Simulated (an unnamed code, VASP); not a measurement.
# Rb3GaSe3 at 2 levels of theory: results, times and hardware

The system is a crystal of composition Rb3GaSe3. A relaxation of cell and atoms at the r²SCAN+rVV10 level (7 atoms, 4×4×4 k mesh) finished in 2.1 min in the unnamed code, on 4 threads of an Arm Neoverse V1.

Starting cell: 7 atoms, space group R3m, edges of 7.109 Å, angles of 110.8°, 37.46 Å³ per atom. Relaxation of cell and atoms, computed with the unnamed code. Settings: plane waves to 500 eV with PAW; a 4×4×4 k mesh; no spin polarisation. r²SCAN+rVV10 took 2.1 min on 4 threads of an Arm Neoverse V1. Result: relaxed volume 35.76 Å³/atom, gap 1.67 eV.

The cell is the same as at the start above. Single point with forces and stress, computed with VASP 6.6.1. Settings: plane waves to 500 eV with PAW (Ga_d, Rb_sv, Se); a 4×4×4 k mesh; no spin polarisation; PBEsol. Result: gap 1.55 eV, pressure 0.1 GPa, largest force 0.009 eV/Å.

The r²SCAN+rVV10 run was launched with `dft run input.yaml --threads 4 --pin off --max-ram 4608MiB --backend cpu --events-out ev --progress --plain --runs-dir out`.

Times are wall-clock times, each measured once on a host shared with other jobs, which makes it rough. The unnamed code was a development build of December 2026, and later builds may differ in speed. Gaps are read on the k mesh, which can miss the band edges. The results hold for the settings shown, and need not be converged.
